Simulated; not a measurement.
How long does CCSD(T) take for CH2NS?

CH2NS has 5 atoms, and is taken here as neutral and with spin multiplicity 2. A run at the CCSD(T)/def2-TZVPP level (132 basis functions) took 32 s, on 2 threads of an Intel Xeon Platinum 8488C (Sapphire Rapids).

Neighbour distances: N–S 1.70 Å, C–N 1.23 Å, S–H 1.34 Å, C–H 1.09 Å. Single points, run with an electronic-structure code. Settings: def2-TZVPP (132 functions); unrestricted. Each run used 2 threads of an Intel Xeon Platinum 8488C (Sapphire Rapids).

Method     Energy (hartree)  Correlation energy (hartree)  Wall time  Notes
PBE-D4     −491.92025        –                             1.6 s
r²SCAN-D4  −492.11799        –                             3.2 s
B3LYP-D4   −492.22258        –                             1.8 s
PBE0-D4    −491.94810        –                             1.8 s
ωB97M-V    −492.13741        –                             6.0 s
CCSD(T)    −491.52877        −0.56264                      32 s       7 frozen orbitals

No ratio to PBE-D4 is drawn for the higher levels, because of different settings or searches for a lower state.

The CCSD(T) run was launched with:
    dft run in.yaml --threads 2 --pin off --events-out ev --progress --plain --max-ram 4352MiB

Each time is the wall time of a single run on a host shared with other jobs, which makes it rough. The times of the program are those of a development build of December 2026. Unless noted, its times include a search for a lower state from other starts. Results belong to these settings; their convergence is not shown here.
